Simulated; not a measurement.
# RhCl3: results and run times by method

The system is a crystal of composition RhCl3. A relaxation of cell and atoms at the r²SCAN+rVV10 level (8 atoms, 6×6×6 k mesh) finished in 43 s, on 4 threads of an Arm Neoverse V1. Every run below took under a minute.

Starting cell: 8 atoms, space group R-3c, edges of 6.281 Å, angles of 54.3°, 18.99 Å³ per atom. Relaxation of cell and atoms, computed with an electronic-structure code. Settings: plane waves to 500 eV with PAW; a 6×6×6 k mesh; no spin polarisation. r²SCAN+rVV10 took 43 s on 4 threads of an Arm Neoverse V1. Result: relaxed volume 19.39 Å³/atom, gap 0.61 eV.

Starting cell: 8 atoms, space group R-3c, edges of 6.387 Å, angles of 59.8°, 22.93 Å³ per atom. Relaxation of cell and atoms, computed with an electronic-structure code. Settings: plane waves to 420 eV with PAW; a 4×4×4 k mesh; no spin polarisation. PBEsol took 16 s on 4 threads of an Arm Neoverse V1. Result: relaxed volume 18.99 Å³/atom, gap 0.34 eV.

The r²SCAN+rVV10 run was launched with `dft run input.yaml --threads 4 --pin off --max-ram 4608MiB --backend cpu --events-out ev --progress --plain --runs-dir out`.

Times are wall-clock times, each measured once on a host shared with other jobs, which makes it rough. The program was a development build of December 2026, and later builds may differ in speed. Gaps are read on the k mesh, which can miss the band edges. Results belong to these settings; their convergence is not shown here.
